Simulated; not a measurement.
# The cost of calculations on NiSe

The system is a crystal of composition NiSe. A run at the r²SCAN level (4 atoms, 12×12×8 k mesh) took 9.4 min, on 1 thread of an Arm Neoverse V1.

Cell: 4 atoms, space group P4/nmm, edges of 3.594, 3.594 and 5.174 Å, angles of 90°, 16.71 Å³ per atom. Single points with forces, stress, bands on a path, DOS, Bader charges, populations and fields on a grid, computed with an electronic-structure code. Settings: a 12×12×8 k mesh. Hardware for each run: 1 thread of an Arm Neoverse V1.
- LDA (plane waves to 420 eV with PAW; no spin polarisation): 2.1 min; no gap, pressure −5.6 GPa, largest force 0.643 eV/Å
- PBE-D3(BJ) (plane waves to 420 eV with PAW; no spin polarisation): 2.0 min; no gap, pressure 0.0 GPa, largest force 0.001 eV/Å
- r²SCAN (plane waves to 500 eV with PAW; spin-polarised): 9.4 min; no gap, pressure 1.8 GPa, largest force 0.564 eV/Å, net moment 1.24 μB

No ratio to PBE-D3(BJ) is drawn for r²SCAN, since the runs differ in settings.

The r²SCAN run was launched with `dft run input.yaml --threads 1 --pin off --max-ram 2560MiB --backend cpu --events-out ev --progress --plain --runs-dir out`.

Each time is the wall time of a single run on a shared host, where other jobs can slow it. The program was a development build of December 2026, and later builds may differ in speed. With spin, its times can include a search for a lower state. Some runs may not have reached the lowest state. Results belong to these settings; their convergence is not shown here.
